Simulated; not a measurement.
# What LDA and CCSD(T) cost for C3H7AlCl2O

C3H7AlCl2O (SMILES CC(C)[O][Al]([Cl])[Cl]) has 14 atoms, and is taken here as neutral and with spin multiplicity 1. A run at the CCSD(T)/def2-SVP level (145 basis functions) finished in 32 s, on 4 threads of an Arm Neoverse V1.

Neighbour distances include: Al–Cl 2.07 to 2.08 Å, Al–O 1.66 Å, C–O 1.41 Å, C–C 1.52 Å. Single points, run with an electronic-structure code. Hardware for each run: 4 threads of an Arm Neoverse V1.

| Method | Basis | Energy (hartree) | Correlation energy (hartree) | HOMO–LUMO gap (eV) | Dipole (D) | Wall time | Notes |
| --- | --- | --- | --- | --- | --- | --- | --- |
| LDA | def2-TZVPP (348 functions) | −1351.22376 | – | 5.22 | – | 3.4 s |  |
| BLYP-D4 | def2-TZVPP (348 functions) | −1356.84388 | – | 5.36 | – | 6.0 s |  |
| B97M-V | def2-TZVPP (348 functions) | −1356.59299 | – | 6.05 | – | 25 s |  |
| r²SCAN-D4 | def2-TZVPP (348 functions) | −1356.71413 | – | 6.13 | 2.25 | 13 s | also forces |
| HSE06-D4 | def2-TZVPP (348 functions) | −1356.23864 | – | 6.95 | – | 13 s |  |
| PBE0-D4 | def2-TZVPP (348 functions) | −1356.27151 | – | 7.73 | – | 11 s |  |
| r²SCANh-D4 | def2-TZVPP (348 functions) | −1356.70163 | – | 6.96 | – | 16 s |  |
| B2PLYP | def2-TZVPP (348 functions) | −1356.37078 | – | – | – | 17 s | 19 frozen orbitals |
| MP2 | def2-TZVPP (348 functions) | −1354.98903 | −1.20277 | – | – | 12 s | 19 frozen orbitals |
| RPA@PBE | def2-TZVPP (348 functions) | −1355.67646 | −1.96746 | – | – | 16 s | 19 frozen orbitals |
| CCSD(T) | def2-SVP (145 functions) | −1354.18971 | −1.02492 | – | – | 32 s | 19 frozen orbitals |

With matching settings and hardware, B2PLYP/def2-TZVPP took about 5.0 times as long as LDA/def2-TZVPP, MP2/def2-TZVPP about 3.4 times and RPA@PBE/def2-TZVPP about 4.7 times. No ratio to LDA/def2-TZVPP is drawn for r²SCAN-D4/def2-TZVPP or CCSD(T)/def2-SVP, since the runs differ in settings.

The CCSD(T)/def2-SVP run was launched with `dft run in.yaml --threads 4 --pin off --events-out ev --progress --plain --max-ram 11315MiB`.

Times are wall-clock times, each measured once on a host shared with other jobs, which makes it rough. The program was a development build of December 2026, and later builds may differ in speed. Unless noted, its times include a search for a lower state from other starts. The results hold for the settings shown, and need not be converged.
